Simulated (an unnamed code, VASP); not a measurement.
Timings for Nb: PBE, HSE06 and more

The system is a crystal of composition Nb. A run at the HSE06 level (1 atom, 5×5×5 k mesh) took 9.5 s in the unnamed code, on one NVIDIA H100 GPU and 2 threads of an AMD EPYC 7R13 (Zen 3).

Cell: 1 atom, space group Pm-3m, edges of 2.720 Å, angles of 90°, 20.12 Å³ per atom. Single points with forces and stress, run with the unnamed code. Settings: no spin polarisation.

Method   Basis        k mesh    Gap (eV)  Pressure (GPa)  Wall time  Hardware                                               Notes
PBE      PAW, 420 eV  10×10×10  none      0.5             0.66 s     1 thread, Intel Xeon at 2.3 GHz
r²SCAN   PAW, 500 eV  6×6×6     none      1.4             0.78 s     2 threads, Intel Xeon Platinum 8559C (Emerald Rapids)  also bands on a path and fields on a grid
HF       PAW, 420 eV  5×5×5     none      17.3            12 s       1 × NVIDIA H100 + 2 threads, AMD EPYC 7R13 (Zen 3)
HSE06    PAW, 420 eV  5×5×5     none      5.2             9.5 s      1 × NVIDIA H100 + 2 threads, AMD EPYC 7R13 (Zen 3)     also bands on a path
r²SCAN0  PAW, 500 eV  5×5×5     none      2.4             14 s       1 × NVIDIA H100 + 2 threads, AMD EPYC 7R13 (Zen 3)
r²SCANh  PAW, 500 eV  5×5×5     none      6.9             31 s       1 × NVIDIA H100 + 2 threads, AMD EPYC 7R13 (Zen 3)

No ratio to PBE is drawn for the higher levels, since the runs differ in hardware and settings.

The starting cell is the same as above. Relaxations of cell and atoms, computed with VASP 6.6.1. Settings: plane waves to 600 eV with PAW (Nb_sv); no spin polarisation.

Method  k mesh    Relaxed volume (Å³/atom)  Gap (eV)  Hardware
PBE     10×10×10  20.18                     none      1 MPI rank, Intel Xeon 6975P-C (Granite Rapids)
HF      5×5×5     22.55                     none      1 MPI rank, Intel Xeon 6975P-C (Granite Rapids)
PBE0    5×5×5     20.33                     none      1 MPI rank, AMD EPYC 9R45 (Zen 5)

Starting cell: 1 atom, space group Pm-3m, edges of 2.729 Å, angles of 90°, 20.32 Å³ per atom. Relaxations of cell and atoms, run with VASP 6.6.1. Settings: plane waves to 600 eV with PAW (Nb_sv); no spin polarisation.

Method  k mesh    Relaxed volume (Å³/atom)  Gap (eV)  Hardware
PBE     7×7×7     20.10                     none      1 MPI rank, Intel Xeon Platinum 8488C (Sapphire Rapids)
r²SCAN  20×20×20  19.92                     none      1 MPI rank, AMD EPYC 9R45 (Zen 5)

Each step of the r²SCAN (VASP) run was launched with:
    mpirun -np 1 vasp_std > vasp.out

Each time is the wall time of a single run on a host shared with other jobs, which makes it rough. Other jobs may have used the GPU too. The unnamed code was a development build of December 2026, and later builds may differ in speed. The 5×5×5 mesh is coarse, and a denser one would cost more. Results belong to these settings; their convergence is not shown here.
